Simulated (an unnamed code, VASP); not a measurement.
# How long does r²SCAN take for RuSb2?

The system is a crystal of composition RuSb2. A relaxation of cell and atoms at the r²SCAN+rVV10 level (6 atoms, 6×6×6 k mesh) took 98 s in the unnamed code, on 2 threads of an Arm Neoverse V1.

Starting cell: 6 atoms, space group R-3m, edges of 9.029 Å, angles of 27.1°, 22.41 Å³ per atom. Relaxation of cell and atoms, run with the unnamed code. Further output: fields on a grid. Settings: plane waves to 500 eV with PAW; a 6×6×6 k mesh; no spin polarisation. r²SCAN+rVV10 took 98 s on 2 threads of an Arm Neoverse V1. Result: relaxed volume 22.66 Å³/atom, no gap.

The cell is the same as at the start above. Single point with forces, stress and fields on a grid, run with VASP 6.6.1. Settings: plane waves to 500 eV with PAW (Ru_pv, Sb); a 6×6×6 k mesh; no spin polarisation; PBEsol. Result: no gap, pressure −0.1 GPa, largest force 0.035 eV/Å.

The r²SCAN+rVV10 run was launched with `dft run input.yaml --threads 2 --pin off --max-ram 2211MiB --backend cpu --events-out ev --progress --plain --runs-dir out`.

Each time is the wall time of a single run on a shared host, where other jobs can slow it. The unnamed code was a development build of December 2026, and later builds may differ in speed. The results hold for the settings shown, and need not be converged.
